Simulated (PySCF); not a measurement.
# The cost of calculations on C6H6S

C6H6S (SMILES CC(=S)C=C1C=C1) has 13 atoms, and is taken here as neutral and with spin multiplicity 1. An NMR calculation at the B3LYP/pcSseg-1 level (156 basis functions) finished in 17 s in PySCF, on 1 thread of an Arm Neoverse V1.

Neighbour distances: C–S 1.64 Å, C–C 1.33 to 1.49 Å, C–H 1.06 to 1.09 Å. NMR calculations with field gradients and a triplet excitation, computed with PySCF 2.14.0 (with in-house routines). Settings: pcSseg-1 (156 functions); density fitting.
- B3LYP: 17 s on 1 thread of an Arm Neoverse V1; mean C shielding 44.6 ppm, mean H shielding 26.37 ppm, HOMO–LUMO gap 3.70 eV
- PBE0: 28 s on 1 thread of an Intel Xeon at 2.7 GHz; mean C shielding 50.0 ppm, mean H shielding 26.19 ppm, HOMO–LUMO gap 4.11 eV

No cost ratio is given, since the runs differ in hardware and settings.

Each time is the wall time of a single run on a host shared with other jobs, which makes it rough. The results hold for the settings shown, and need not be converged.
